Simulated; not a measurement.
# CH9N4Ta: results and run times by method

CH9N4Ta has 15 atoms, and is taken here with a charge of +1 and with spin multiplicity 2. A run at the PBE0/def2-SVPD level (207 basis functions) took 7.1 min, on 2 threads of an Arm Neoverse V1. Every run below took under ten minutes.

Neighbour distances: Ta–N 1.78 to 2.00 Å, C–N 1.42 Å, N–H 1.02 Å, C–H 1.11 Å. Single point, computed with an electronic-structure code. Settings: def2-SVPD (207 functions); unrestricted; core potential. PBE0 took 7.1 min on 2 threads of an Arm Neoverse V1. Result: energy −318.88995 hartree.

Another geometry was used too. Neighbour distances: Ta–N 1.78 to 2.02 Å, C–N 1.42 Å, N–H 1.01 Å, C–H 1.10 Å. Single point, computed with an electronic-structure code. Settings: def2-SVPD (207 functions); restricted open-shell; scalar-relativistic; core potential. B97 took 81 s on 4 threads of an Arm Neoverse V2. Result: energy −319.25225 hartree.

The PBE0 run was launched with `dft run input.yaml --threads 2 --pin off --max-ram 6090MiB --events-out events.jsonl --progress --plain --runs-dir runs`.

Times are wall-clock times, each measured once on a shared host, where other jobs can slow it. The program was a development build of December 2026, and later builds may differ in speed. Unless noted, its times include a search for a lower state from other starts. The results hold for the settings shown, and need not be converged.
